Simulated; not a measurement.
The cost of calculations on SrEuO2

The system is a crystal of composition SrEuO2. A run at the HSE06 level (4 atoms, 4×4×4 k mesh) needed 47 s, on 4 threads of an Arm Neoverse V1, building on an earlier run.

Cell: 4 atoms, space group R-3m, edges of 6.263 Å, angles of 33.6°, 16.76 Å³ per atom. Single points with forces, stress and populations, run with an electronic-structure code. Settings: plane waves to 420 eV with PAW.

Method  k mesh  Gap (eV)  Pressure (GPa)  Largest force (eV/Å)  Net moment (μB)  Wall time  Hardware                                                Notes
PBE+U   8×8×8   none      −3.1            0.841                 –                9.1 s      4 threads, Intel Xeon Platinum 8488C (Sapphire Rapids)  U = 6 eV on Eu; no spin polarisation
HF      4×4×4   11.48     8.6             0.273                 7.00             55 s       4 threads, Arm Neoverse V1                              spin-polarised; started from an earlier run; also DOS
HSE06   4×4×4   0.91      1.5             0.020                 7.00             47 s       4 threads, Arm Neoverse V1                              spin-polarised; started from an earlier run; also DOS and fields on a grid

No ratio to PBE+U is drawn for HSE06, since the runs differ in hardware and settings.

The starting cell is the same as above. Relaxations at fixed volume, run with an electronic-structure code. Further output: populations. Settings: an 8×8×8 k mesh; spin-polarised; started from an earlier run. Each run used 4 threads of an Arm Neoverse V1.

Method               Basis        Gap (eV)  Net moment (μB)  Wall time  Notes
PBEsol-D3(BJ)+U      PAW, 420 eV  0.85      7.00             22 s       U = 6 eV on Eu
r²SCAN-D3(BJ)-ATM+U  PAW, 500 eV  0.65      7.00             47 s       U = 4 eV on Eu

No cost ratio is given, since the runs differ in settings.

The HSE06 run was launched with:
    dft run input.yaml --threads 4 --pin off --max-ram 6144MiB --backend cpu --events-out ev --progress --plain --runs-dir out

Times are wall-clock times, each measured once on a shared host, where other jobs can slow it. The program was a development build of December 2026, and later builds may differ in speed. With spin, its times can include a search for a lower state. Gaps are read on the k mesh, which can miss the band edges. Results belong to these settings; their convergence is not shown here.
